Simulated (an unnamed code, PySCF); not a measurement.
# Timings for C3H6GeO3: CCSD(T) and more

C3H6GeO3 (SMILES C=C([O][GeH3])C(=O)O) has 13 atoms, and is taken here as neutral and with spin multiplicity 1. A run at the CCSD(T)/def2-SVP level (146 basis functions) finished in 54 s in the unnamed code, on 4 threads of an Arm Neoverse V1.

Neighbour distances include: Ge–O 1.82 Å, C–O 1.21 to 1.33 Å, C–C 1.34 to 1.49 Å, Ge–H 1.53 to 1.54 Å. Single points, run with the unnamed code. Hardware for each run: 4 threads of an Arm Neoverse V1.

| Method | Basis | Energy (hartree) | Correlation energy (hartree) | HOMO–LUMO gap (eV) | Dipole (D) | Wall time | Notes |
| --- | --- | --- | --- | --- | --- | --- | --- |
| PBE0 | def2-SVPD (215 functions) | −2419.47844 | – | 5.53 | 1.40 | 8.4 s | also forces |
| MP2 | def2-TZVPP (318 functions) | −2418.63383 | −1.42904 | – | – | 13 s | 15 frozen orbitals |
| CCSD(T) | def2-SVP (146 functions) | −2417.77472 | −1.24107 | – | – | 54 s | 15 frozen orbitals |

No ratio to PBE0/def2-SVPD is drawn for MP2/def2-TZVPP or CCSD(T)/def2-SVP, since the runs differ in settings.

Another geometry was used too. Neighbour distances include: Ge–O 1.77 Å, C–O 1.20 to 1.35 Å, C–C 1.34 to 1.48 Å, Ge–H 1.50 Å. TDDFT calculations with polarisability, run with PySCF 2.14.0 (with in-house routines). Settings: density fitting. Each one ran with 1 thread of an Arm Neoverse V1.

| Method | Basis | Lowest singlet excitation (eV) | HOMO–LUMO gap (eV) | Notes |
| --- | --- | --- | --- | --- |
| OPBE | 6-31G (93 functions) | 4.61 | 3.55 | 6 singlets and 2 triplets; Tamm–Dancoff |
| PBE0 | def2-SVPD (215 functions) | 4.99 | 5.60 | 6 singlets and 2 triplets |

Neighbour distances include: Ge–O 1.77 Å, C–O 1.20 to 1.35 Å, C–C 1.34 to 1.48 Å, Ge–H 1.50 Å. Single point, run with the unnamed code. Settings: def2-SVP (146 functions); no search from other starts. r²SCAN-D4 took 2.5 s on 4 threads of an Arm Neoverse V1. Result: energy −2419.90002 hartree.

The CCSD(T)/def2-SVP run was launched with `dft run input.yaml --threads 4 --pin off --max-ram 7830MiB --events-out events.jsonl --progress --plain --runs-dir runs`.

Times are wall-clock times, each measured once on a shared host, where other jobs can slow it. The times of the unnamed code are those of a development build of December 2026. Unless noted, its times include a search for a lower state from other starts. Results belong to these settings; their convergence is not shown here.
